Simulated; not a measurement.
# Timings for C2H3SbSi: HF and r²SCAN

C2H3SbSi (SMILES C#[C][SbH]#[SiH]) has 7 atoms, and is taken here as neutral and with spin multiplicity 1. A run at the r²SCAN-D4/def2-SVP level (87 basis functions) took 2.5 s, on 1 thread of an Intel Xeon Platinum 8259CL (Cascade Lake). Every run below took under ten seconds.

Neighbour distances include: Si–Sb 2.58 Å, C–Sb 2.08 Å, C–C 1.20 Å, Sb–H 1.72 Å. Single points, run with an electronic-structure code. Each run used 1 thread of an Intel Xeon Platinum 8259CL (Cascade Lake).

| Method | Basis | Energy (hartree) | HOMO–LUMO gap (eV) | Wall time | Notes |
| --- | --- | --- | --- | --- | --- |
| r²SCAN-D4 | def2-SVP (87 functions) | −607.46732 | 1.42 | 2.5 s | no search from other starts; core potential |
| HF | STO-3G (49 functions) | −6613.37671 | – | 0.87 s |  |

No ratio is drawn from the two times, since the runs differ in settings.

The r²SCAN-D4/def2-SVP run was launched with `dft run input.yaml --threads 1 --pin off --max-ram 2610MiB --events-out events.jsonl --progress --plain --runs-dir runs`.

Each time is the wall time of a single run on a host shared with other jobs, which makes it rough. The times of the program are those of a development build of December 2026. Unless noted, its times include a search for a lower state from other starts. The results hold for the settings shown, and need not be converged.
